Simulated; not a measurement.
# What PBE and HSE06 cost for NbSi7O16

The system is a supercell of composition NbSi7O16. A run at the HSE06 level (24 atoms, 1×1×1 shifted k mesh) needed 26 s, on 8 threads of an Arm Neoverse V2, building on an earlier run. Every run below took under a minute.

Cell: 24 atoms, edges of 8.726, 8.726 and 7.186 Å, angles of 65.7°, 65.7° and 48.6°, 15.27 Å³ per atom. Single points with forces, computed with an electronic-structure code. Settings: a 1×1×1 shifted k mesh; spin-polarised; total moment held. Each run used 8 threads of an Arm Neoverse V2.
- PBE (plane waves to 550 eV with PAW (an earlier set)): 3.6 s; gap 0.82 eV, largest force 0.022 eV/Å, net moment 1.00 μB
- r²SCAN (plane waves to 500 eV with PAW (an earlier set)): 6.7 s; gap 1.29 eV, largest force 0.415 eV/Å, net moment 1.00 μB
- HSE06 (plane waves to 420 eV with PAW (an earlier set); started from an earlier run; also populations, field gradients and analysis of states): 26 s; gap 2.57 eV, largest force 0.522 eV/Å, net moment 1.00 μB

No ratio to PBE is drawn for r²SCAN or HSE06, since the runs differ in settings.

The HSE06 run was launched with `dft run input.yaml --threads 8 --pin off --max-ram 18841MiB --backend cpu --events-out ev --progress --plain --runs-dir out`.

Each time is the wall time of a single run on a shared host, where other jobs can slow it. The program was a development build of December 2026, and later builds may differ in speed. With spin, its times can include a search for a lower state. Gaps lie between the cell's highest filled and lowest empty level on the k mesh. The 1×1×1 mesh is coarse, and a denser one would cost more. Results belong to these settings; their convergence is not shown here.
